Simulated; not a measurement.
# C2H8OS2Si2: results and run times by method

C2H8OS2Si2 (SMILES [SiH3]O[SiH]1SCCS1) has 15 atoms, and is taken here as neutral and with spin multiplicity 1. A run at the CCSD(T)/def2-SVP level (154 basis functions) needed 32 s, on 4 threads of an Arm Neoverse V1. Every run below took under a minute.

Neighbour distances include: Si–S 2.16 Å, C–S 1.85 Å, Si–O 1.65 to 1.67 Å, C–C 1.52 Å. Single points, run with an electronic-structure code. Hardware for each run: 4 threads of an Arm Neoverse V1.

| Method | Basis | Energy (hartree) | Correlation energy (hartree) | HOMO–LUMO gap (eV) | Dipole (D) | Wall time | Notes |
| --- | --- | --- | --- | --- | --- | --- | --- |
| PBE0 | def2-SVPD (229 functions) | −1530.53738 | – | 6.60 | 1.96 | 8.4 s | also forces |
| MP2 | def2-TZVPP (373 functions) | −1529.61474 | −1.16287 | – | – | 14 s | 23 frozen orbitals |
| CCSD(T) | def2-SVP (154 functions) | −1528.79525 | −1.01852 | – | – | 32 s | 23 frozen orbitals |

No ratio to PBE0/def2-SVPD is drawn for MP2/def2-TZVPP or CCSD(T)/def2-SVP, since the runs differ in settings.

Another geometry was used too. Neighbour distances include: Si–S 2.13 to 2.14 Å, C–S 1.83 Å, Si–O 1.60 to 1.63 Å, C–C 1.51 Å. Single point, run with an electronic-structure code. Settings: def2-SVP (154 functions); no search from other starts. r²SCAN-D4 took 2.7 s on 4 threads of an Arm Neoverse V1. Result: energy −1531.01422 hartree.

The CCSD(T)/def2-SVP run was launched with `dft run input.yaml --threads 4 --pin off --max-ram 7830MiB --events-out events.jsonl --progress --plain --runs-dir runs`.

Each time is the wall time of a single run on a shared host, where other jobs can slow it. The times of the program are those of a development build of December 2026. Unless noted, its times include a search for a lower state from other starts. The results hold for the settings shown, and need not be converged.
